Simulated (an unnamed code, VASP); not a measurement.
# GdN: results and run times by method

The system is a crystal of composition GdN. A run at the r²SCAN level (2 atoms, 12×12×12 k mesh) needed 13 min in VASP, with 1 MPI rank on an Intel Xeon Platinum 8488C (Sapphire Rapids).

Cell: 2 atoms, space group P-6m2, edges of 3.387, 3.387 and 3.080 Å, angles of 90°, 90° and 120°, 15.30 Å³ per atom. Single points with forces, stress and populations, run with VASP 6.6.1. Settings: a 12×12×12 k mesh; spin-polarised.

| Method | Basis | Gap (eV) | Pressure (GPa) | Net moment (μB) | Wall time | Hardware |
| --- | --- | --- | --- | --- | --- | --- |
| PBEsol | PAW (Gd, N), 520 eV | 0.01 | −4.0 | 7.00 | 5.4 min | 1 MPI rank, Intel Xeon |
| revPBE | PAW (Gd, N), 600 eV | 0.03 | 4.0 | 7.00 | 10 min | 1 MPI rank, Intel Xeon |
| r²SCAN | PAW (Gd, N), 520 eV | 0.02 | −0.1 | 7.00 | 13 min | 1 MPI rank, Intel Xeon Platinum 8488C (Sapphire Rapids) |

No ratio to PBEsol is drawn for r²SCAN, since the runs differ in hardware. The time of r²SCAN includes a first step with PBE, which took 4.5 min.

Starting cell: 2 atoms, space group P-6m2, edges of 3.397, 3.397 and 3.091 Å, angles of 90°, 90° and 120°, 15.45 Å³ per atom. Relaxation at fixed volume, computed with the unnamed code. Further output: populations. Settings: plane waves to 500 eV with PAW; a 12×12×12 k mesh; spin-polarised; r²SCAN. Result: no gap, net moment 7.00 μB.

Each step of the r²SCAN (VASP) run was launched with `mpirun -np 1 vasp_std > vasp.out`.

Each time is the wall time of a single run on a shared host, where other jobs can slow it. Gaps are read on the k mesh, which can miss the band edges. The results hold for the settings shown, and need not be converged.
